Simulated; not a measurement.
# C4H7 at 2 levels of theory: results, times and hardware

C4H7 (SMILES CC1[CH-]C1) has 11 atoms, and is taken here with a charge of −1 and with spin multiplicity 1. A run at the r²SCAN-D4/def2-SVPD level (136 basis functions) took 1.9 s, on 2 threads of an Arm Neoverse V2. Every run below took under ten seconds.

Neighbour distances: C–C 1.51 to 1.52 Å, C–H 1.09 to 1.14 Å. Single points, computed with an electronic-structure code. Each one ran with 2 threads of an Arm Neoverse V2.

| Method | Basis | Energy (hartree) | Wall time | Notes |
| --- | --- | --- | --- | --- |
| r²SCAN-D4 | def2-SVPD (136 functions) | −156.32909 | 1.9 s | no search from other starts |
| HF | STO-3G (27 functions) | −153.40595 | 0.08 s |  |

No ratio is drawn from the two times, since the runs differ in settings.

The r²SCAN-D4/def2-SVPD run was launched with `dft run input.yaml --threads 2 --pin off --max-ram 4350MiB --events-out events.jsonl --progress --plain --runs-dir runs`.

Each time is the wall time of a single run on a host shared with other jobs, which makes it rough. The program was a development build of December 2026, and later builds may differ in speed. Unless noted, its times include a search for a lower state from other starts. Results belong to these settings; their convergence is not shown here.
